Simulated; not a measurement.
# How long does r²SCAN take for RuTe2?

The system is a crystal of composition RuTe2. A relaxation of cell and atoms at the r²SCAN level (12 atoms, 4×4×4 k mesh) finished in 4.0 min, on 1 thread of an Arm Neoverse V2. Every run below took under five minutes.

Starting cell: 12 atoms, space group Pa-3, edges of 6.360 Å, angles of 90°, 21.44 Å³ per atom. Relaxations of cell and atoms, computed with an electronic-structure code. Settings: a 4×4×4 k mesh; no spin polarisation.

| Method | Basis | Relaxed volume (Å³/atom) | Gap (eV) | Wall time | Hardware |
| --- | --- | --- | --- | --- | --- |
| PBE | PAW, 420 eV | 22.51 | none | 2.8 min | 1 thread, Intel Xeon at 2.7 GHz |
| r²SCAN | PAW, 500 eV | 22.27 | 0.35 | 4.0 min | 1 thread, Arm Neoverse V2 |

No ratio is drawn from the two times, since the runs differ in hardware and settings.

The r²SCAN run was launched with `dft run input.yaml --threads 1 --pin off --max-ram 3072MiB --backend cpu --events-out ev --progress --plain --runs-dir out`.

Each time is the wall time of a single run on a shared host, where other jobs can slow it. The program was a development build of December 2026, and later builds may differ in speed. Gaps are read on the k mesh, which can miss the band edges. Results belong to these settings; their convergence is not shown here.
